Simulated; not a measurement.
# The cost of calculations on C2H8ClFSi2

C2H8ClFSi2 (SMILES F[SiH2]CC([SiH3])Cl) has 14 atoms, and is taken here as neutral and with spin multiplicity 1. A run at the CCSD(T)/def2-SVP level (136 basis functions) finished in 17 s, on 4 threads of an Arm Neoverse V1. Every run below took under a minute.

Neighbour distances include: C–Cl 1.84 Å, Si–F 1.63 Å, Si–C 1.88 to 1.91 Å, C–C 1.52 Å. Single points, computed with an electronic-structure code. Each one ran with 4 threads of an Arm Neoverse V1.
- MP2 (def2-TZVPP, 331 functions; 18 frozen orbitals): 8.1 s; energy −1218.40690 hartree, correlation energy −1.03806 hartree
- CCSD(T) (def2-SVP, 136 functions; 18 frozen orbitals): 17 s; energy −1217.68388 hartree, correlation energy −0.89903 hartree

No cost ratio is given, since the runs differ in settings.

Another geometry was used too. Neighbour distances include: C–Cl 1.81 Å, Si–F 1.61 Å, Si–C 1.90 to 1.91 Å, C–C 1.52 Å. Single point, run with an electronic-structure code. Settings: def2-SVP (136 functions); no search from other starts. r²SCAN-D4 took 2.0 s on 4 threads of an Arm Neoverse V1. Result: energy −1219.46438 hartree.

The CCSD(T)/def2-SVP run was launched with `dft run input.yaml --threads 4 --pin off --max-ram 7830MiB --events-out events.jsonl --progress --plain --runs-dir runs`.

Times are wall-clock times, each measured once on a host shared with other jobs, which makes it rough. The program was a development build of December 2026, and later builds may differ in speed. Unless noted, its times include a search for a lower state from other starts. Results belong to these settings; their convergence is not shown here.
